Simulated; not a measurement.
# How long does r²SCAN take for BSiPNH8?

BSiPNH8 (SMILES [SiH3][NH+]1[BH2-][PH2+]1) has 12 atoms, and is taken here with a charge of +1 and with spin multiplicity 1. A run at the r²SCAN-D4/def2-SVP level (104 basis functions) finished in 1.8 s, on 2 threads of an Intel Xeon Platinum 8259CL (Cascade Lake).

Neighbour distances include: P–N 1.78 Å, Si–N 1.86 Å, B–P 1.92 Å, B–N 1.55 Å. Single points, run with an electronic-structure code. Each one ran with 2 threads of an Intel Xeon Platinum 8259CL (Cascade Lake).

| Method | Basis | Energy (hartree) | HOMO–LUMO gap (eV) | Wall time | Notes |
| --- | --- | --- | --- | --- | --- |
| r²SCAN-D4 | def2-SVP (104 functions) | −714.62341 | 5.66 | 1.8 s | no search from other starts |
| HF | STO-3G (36 functions) | −705.16439 | – | 0.24 s |  |

No ratio is drawn from the two times, since the runs differ in settings.

The r²SCAN-D4/def2-SVP run was launched with `dft run input.yaml --threads 2 --pin off --max-ram 4350MiB --events-out events.jsonl --progress --plain --runs-dir runs`.

Each time is the wall time of a single run on a host shared with other jobs, which makes it rough. The times of the program are those of a development build of December 2026. Unless noted, its times include a search for a lower state from other starts. The results hold for the settings shown, and need not be converged.
